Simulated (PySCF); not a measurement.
# C9H15ClSi2 at 2 levels of theory: results, times and hardware

C9H15ClSi2 (SMILES CC#CC1C[SiH]2CC[SiH]1C(Cl)C2) has 27 atoms, and is taken here as neutral and with spin multiplicity 1. An NMR calculation at the PBE0/pcSseg-1 level (300 basis functions) took 57 s in PySCF, on 2 threads of an Intel Xeon Platinum 8488C (Sapphire Rapids).

Neighbour distances include: C–Cl 1.81 Å, Si–C 1.90 to 1.91 Å, C–C 1.21 to 1.56 Å, Si–H 1.49 Å. NMR calculations, run with PySCF 2.14.0 (with in-house routines). Settings: pcSseg-1 (300 functions); density fitting. Hardware for each run: 2 threads of an Intel Xeon Platinum 8488C (Sapphire Rapids).
- PBE0 (also field gradients): 57 s; mean C shielding 154.7 ppm, mean H shielding 29.41 ppm, HOMO–LUMO gap 7.00 eV
- ωB97X-D: 76 s; mean C shielding 155.3 ppm, mean H shielding 29.61 ppm, HOMO–LUMO gap 10.61 eV

No cost ratio is given, since the runs differ in settings.

Times are wall-clock times, each measured once on a shared host, where other jobs can slow it. Results belong to these settings; their convergence is not shown here.
